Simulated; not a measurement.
The cost of calculations on CH6Si2

CH6Si2 has 9 atoms, and is taken here as neutral and with spin multiplicity 1. A run at the CCSD(T)/def2-TZVPP level (199 basis functions) needed 39 s, on 2 threads of an AMD EPYC 7R43 (Zen 3).

Neighbour distances: Si–Si 2.26 Å, Si–C 1.92 Å, Si–H 1.49 to 1.60 Å, C–H 1.09 to 1.10 Å. The geometry need not be a minimum. Single points, run with an electronic-structure code. Each one ran with 2 threads of an AMD EPYC 7R43 (Zen 3).

Method     Basis                       Energy (hartree)  Correlation energy (hartree)  HOMO–LUMO gap (eV)  Wall time  Notes
BLYP-D4    def2-TZVPP (199 functions)  −620.64235        –                             –                   2.4 s
PBE-D4     def2-TZVPP (199 functions)  −620.30741        –                             –                   2.4 s
B97M-V     def2-TZVPP (199 functions)  −620.51870        –                             –                   9.0 s
r²SCAN-D4  def2-TZVPP (199 functions)  −620.57891        –                             –                   4.2 s
HF         STO-3G (29 functions)       −611.99830        –                             –                   0.20 s
B3LYP-D4   def2-TZVPP (199 functions)  −620.71999        –                             –                   3.0 s
PBE0-D4    def2-TZVPP (199 functions)  −620.36918        –                             4.54                3.2 s
ωB97M-V    def2-TZVPP (199 functions)  −620.58286        –                             –                   9.0 s
PBE-QIDH   def2-TZVPP (199 functions)  −620.18059        –                             –                   6.0 s      11 frozen orbitals
MP2        def2-QZVPP (377 functions)  −619.64751        −0.45059                      –                   21 s       11 frozen orbitals
RPA@PBE    def2-TZVPP (199 functions)  −619.92843        −0.79245                      –                   5.5 s      11 frozen orbitals
CCSD(T)    def2-TZVPP (199 functions)  −619.67130        −0.49361                      –                   39 s       11 frozen orbitals

At the same numerical settings on the same kind of machine, PBE-QIDH/def2-TZVPP took about 2.5 times as long as PBE-D4/def2-TZVPP, RPA@PBE/def2-TZVPP about 2.3 times and CCSD(T)/def2-TZVPP about 17 times. No ratio to PBE-D4/def2-TZVPP is drawn for MP2/def2-QZVPP, since the runs differ in settings.

The CCSD(T)/def2-TZVPP run was launched with:
    dft run in.yaml --threads 2 --pin off --events-out ev --progress --plain --max-ram 4352MiB

Times are wall-clock times, each measured once on a host shared with other jobs, which makes it rough. The program was a development build of December 2026, and later builds may differ in speed. Unless noted, its times include a search for a lower state from other starts. The results hold for the settings shown, and need not be converged.
